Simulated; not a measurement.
Timings for CH5Cl3Si: PBE, CCSD(T) and more

CH5Cl3Si has 10 atoms, and is taken here as neutral and with spin multiplicity 1. A run at the CCSD(T)/def2-TZVPP level (269 basis functions) needed 98 s, on 8 threads of an Arm Neoverse V2. Every run below took under five minutes.

Neighbour distances include: Si–Cl 2.05 Å, Si–C 1.85 Å, Cl–H 1.28 Å, Si–H 1.48 Å. No bond of normal length joins CH4Cl2Si and HCl, which come within 3.13 Å. The geometry need not be a minimum. Single points, computed with an electronic-structure code. Hardware for each run: 8 threads of an Arm Neoverse V2.

Method     Basis                       Energy (hartree)  Correlation energy (hartree)  HOMO–LUMO gap (eV)  Wall time  Notes
LDA        def2-TZVPP (269 functions)  −1705.37146       –                             –                   0.80 s
PBE-D4     def2-TZVPP (269 functions)  −1710.62956       –                             –                   1.2 s
B97M-V     def2-TZVPP (269 functions)  −1710.97172       –                             –                   5.5 s
r²SCAN-D4  def2-TZVPP (269 functions)  −1711.25919       –                             –                   2.4 s
HF         STO-3G (46 functions)       −1689.76547       –                             –                   0.10 s
B3LYP-D4   def2-TZVPP (269 functions)  −1711.48356       –                             –                   1.9 s
PBE0-D4    def2-TZVPP (269 functions)  −1710.78017       –                             8.83                2.3 s
ωB97M-V    def2-TZVPP (269 functions)  −1711.28231       –                             –                   5.5 s
PBE-QIDH   def2-TZVPP (269 functions)  −1710.43666       –                             –                   3.3 s      21 frozen orbitals
MP2        def2-QZVPP (487 functions)  −1709.41891       −0.96479                      –                   11 s       21 frozen orbitals
RPA@PBE    def2-TZVPP (269 functions)  −1709.83762       −1.49186                      –                   3.0 s      21 frozen orbitals
CCSD(T)    def2-TZVPP (269 functions)  −1709.40052       −0.99582                      –                   98 s       21 frozen orbitals

At the same numerical settings on the same kind of machine, PBE-QIDH/def2-TZVPP took about 2.6 times as long as PBE-D4/def2-TZVPP, RPA@PBE/def2-TZVPP about 2.4 times and CCSD(T)/def2-TZVPP about 78 times. No ratio to PBE-D4/def2-TZVPP is drawn for MP2/def2-QZVPP, since the runs differ in settings.

The CCSD(T)/def2-TZVPP run was launched with:
    dft run in.yaml --threads 8 --pin off --events-out ev --progress --plain --max-ram 19148MiB

Times are wall-clock times, each measured once on a host shared with other jobs, which makes it rough. The program was a development build of December 2026, and later builds may differ in speed. Unless noted, its times include a search for a lower state from other starts. The results hold for the settings shown, and need not be converged.
